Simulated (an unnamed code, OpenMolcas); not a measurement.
# Timings for CH3BN2: LDA, CCSD(T) and more

CH3BN2 (SMILES NB1C=N1) has 7 atoms, and is taken here as neutral and with spin multiplicity 1. A run at the CCSD(T)/def2-TZVPP level (166 basis functions) needed 23 s in the unnamed code, on 2 threads of an Arm Neoverse V1.

Neighbour distances include: C–N 1.30 Å, B–N 1.38 to 1.45 Å, B–C 1.45 Å, N–H 1.00 to 1.01 Å. Single points, run with the unnamed code. Each one ran with 2 threads of an Arm Neoverse V1.

| Method | Basis | Energy (hartree) | Correlation energy (hartree) | HOMO–LUMO gap (eV) | Dipole (D) | Wall time | Notes |
| --- | --- | --- | --- | --- | --- | --- | --- |
| LDA | def2-TZVPP (166 functions) | −172.79841 | – | 3.65 | – | 0.80 s |  |
| revPBE-D4 | def2-TZVPP (166 functions) | −174.29550 | – | 3.81 | – | 1.4 s |  |
| B97M-V | def2-TZVPP (166 functions) | −174.32705 | – | 4.50 | – | 6.5 s |  |
| r²SCAN-D4 | def2-TZVPP (166 functions) | −174.22924 | – | 4.26 | 2.57 | 3.1 s | also forces |
| HSE06-D4 | def2-TZVPP (166 functions) | −174.11502 | – | 5.57 | – | 1.9 s |  |
| PBE0-D4 | def2-TZVPP (166 functions) | −174.12469 | – | 6.37 | – | 1.8 s |  |
| r²SCAN0-D4 | def2-TZVPP (166 functions) | −174.20791 | – | 6.67 | – | 3.0 s |  |
| PBE-QIDH | def2-TZVPP (166 functions) | −174.09117 | – | – | – | 3.0 s | 4 frozen orbitals |
| MP2 | def2-QZVPP (318 functions) | −173.96685 | −0.68802 | – | – | 10 s | 4 frozen orbitals |
| RPA@PBE | def2-TZVPP (166 functions) | −174.25754 | −1.02227 | – | – | 2.9 s | 4 frozen orbitals |
| CCSD(T) | def2-TZVPP (166 functions) | −173.96283 | −0.69201 | – | – | 23 s | 4 frozen orbitals |

With matching settings and hardware, PBE-QIDH/def2-TZVPP took about 2.1 times as long as revPBE-D4/def2-TZVPP, RPA@PBE/def2-TZVPP about 2.1 times and CCSD(T)/def2-TZVPP about 16 times. No ratio to revPBE-D4/def2-TZVPP is drawn for r²SCAN-D4/def2-TZVPP or MP2/def2-QZVPP, since the runs differ in settings.

Another geometry was used too. Neighbour distances include: C–N 1.30 Å, B–N 1.38 to 1.46 Å, B–C 1.46 Å, N–H 1.01 Å. Single points, run with OpenMolcas 26.06. Hardware for each run: 1 thread of an Arm Neoverse V2.

| Method | Basis | Energy (hartree) | Correlation energy (hartree) | HOMO–LUMO gap (eV) | Dipole (D) | Notes |
| --- | --- | --- | --- | --- | --- | --- |
| SVWN5 | def2-SVP (71 functions) | −172.60506 | – | 3.63 | 2.74 | also forces |
| r²SCAN | def2-TZVP (142 functions) | −174.22560 | – | 4.19 | 2.71 | also forces |
| HF | def2-SVP (71 functions) | −173.06934 | – | 14.43 | 2.89 | also forces |
| PBE0 | def2-SVP (71 functions) | −173.92503 | – | 6.42 | 2.75 | also forces |
| MP2 | cc-pVDZ (71 functions) | −173.73668 | −0.52415 | – | – | 4 frozen orbitals |

The CCSD(T)/def2-TZVPP run was launched with `dft run in.yaml --threads 2 --pin off --events-out ev --progress --plain --max-ram 4352MiB`.

Each time is the wall time of a single run on a host shared with other jobs, which makes it rough. The times of the unnamed code are those of a development build of December 2026. Unless noted, its times include a search for a lower state from other starts. The results hold for the settings shown, and need not be converged.
